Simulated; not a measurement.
# The cost of calculations on B2SiH4

B2SiH4 has 7 atoms, and is taken here as neutral and with spin multiplicity 1. A run at the CCSD(T)/def2-TZVPP level (160 basis functions) needed 12 s, on 2 threads of an Arm Neoverse V2. Every run below took under a minute.

Neighbour distances: B–Si 1.85 Å, B–B 1.77 Å, Si–H 1.47 Å, B–H 1.19 to 1.32 Å. Single points, computed with an electronic-structure code. Settings: def2-TZVPP (160 functions). Hardware for each run: 2 threads of an Arm Neoverse V2.

| Method | Energy (hartree) | Correlation energy (hartree) | HOMO–LUMO gap (eV) | Wall time | Notes |
| --- | --- | --- | --- | --- | --- |
| PBE-D4 | −341.28752 | – | – | 1.3 s |  |
| r²SCAN-D4 | −341.45835 | – | – | 2.6 s |  |
| B3LYP-D4 | −341.55662 | – | – | 1.8 s |  |
| PBE0-D4 | −341.32657 | – | 5.26 | 1.8 s |  |
| ωB97M-V | −341.45814 | – | – | 6.0 s |  |
| CCSD(T) | −340.92458 | −0.39434 | – | 12 s | 7 frozen orbitals |

At the same numerical settings on the same kind of machine, r²SCAN-D4 took about 2.0 times as long as PBE-D4, ωB97M-V about 4.6 times and CCSD(T) about 8.9 times.

The CCSD(T) run was launched with `dft run in.yaml --threads 2 --pin off --events-out ev --progress --plain --max-ram 4352MiB`.

Times are wall-clock times, each measured once on a host shared with other jobs, which makes it rough. The program was a development build of December 2026, and later builds may differ in speed. Unless noted, its times include a search for a lower state from other starts. The results hold for the settings shown, and need not be converged.
